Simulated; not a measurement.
# How long does r²SCAN take for C5H5NO2?

C5H5NO2 (SMILES CC(=O)OC=CC#N) has 13 atoms, and is taken here as neutral and with spin multiplicity 1. A run at the r²SCAN-D4/def2-SVP level (137 basis functions) needed 1.9 s, on 4 threads of an Arm Neoverse V1.

Neighbour distances: C–O 1.20 to 1.36 Å, C–N 1.15 Å, C–C 1.34 to 1.50 Å, C–H 1.08 to 1.09 Å. Single points, computed with an electronic-structure code. Hardware for each run: 4 threads of an Arm Neoverse V1.
- r²SCAN-D4 (def2-SVP, 137 functions; no search from other starts): 1.9 s; energy −398.19822 hartree
- HF (STO-3G, 45 functions): 0.20 s; energy −391.30048 hartree

No cost ratio is given, since the runs differ in settings.

The r²SCAN-D4/def2-SVP run was launched with `dft run input.yaml --threads 4 --pin off --max-ram 7830MiB --events-out events.jsonl --progress --plain --runs-dir runs`.

Each time is the wall time of a single run on a host shared with other jobs, which makes it rough. The times of the program are those of a development build of December 2026. Unless noted, its times include a search for a lower state from other starts. Results belong to these settings; their convergence is not shown here.
